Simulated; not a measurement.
# Timings for C2H3FZn: r²SCAN and PBE0

C2H3FZn (SMILES C=[CH][Zn][F]) has 7 atoms, and is taken here as neutral and with spin multiplicity 3, which need not be its ground state. A run at the PBE0/def2-TZVPD level (192 basis functions) took 29 s, on 2 threads of an AMD EPYC (Zen 3). Every run below took under a minute.

Neighbour distances: Zn–F 1.75 Å, Zn–C 1.92 Å, C–C 1.34 Å, C–H 1.10 Å. Single point, computed with an electronic-structure code. Settings: def2-TZVPD (192 functions); unrestricted. PBE0 took 29 s on 2 threads of an AMD EPYC (Zen 3). Result: energy −1956.73995 hartree.

Another geometry was used too. Neighbour distances: Zn–F 1.72 Å, Zn–C 1.97 Å, C–C 1.32 Å, C–H 1.08 Å. Single point, computed with an electronic-structure code. Settings: def2-SVP (88 functions); unrestricted; no search from other starts. r²SCAN-D4 took 9.0 s on 2 threads of an AMD EPYC (Zen 3). Result: energy −1956.57669 hartree.

The PBE0/def2-TZVPD run was launched with `dft run input.yaml --threads 2 --pin off --max-ram 4350MiB --events-out events.jsonl --progress --plain --runs-dir runs`.

Times are wall-clock times, each measured once on a shared host, where other jobs can slow it. The times of the program are those of a development build of December 2026. Unless noted, its times include a search for a lower state from other starts. The results hold for the settings shown, and need not be converged.
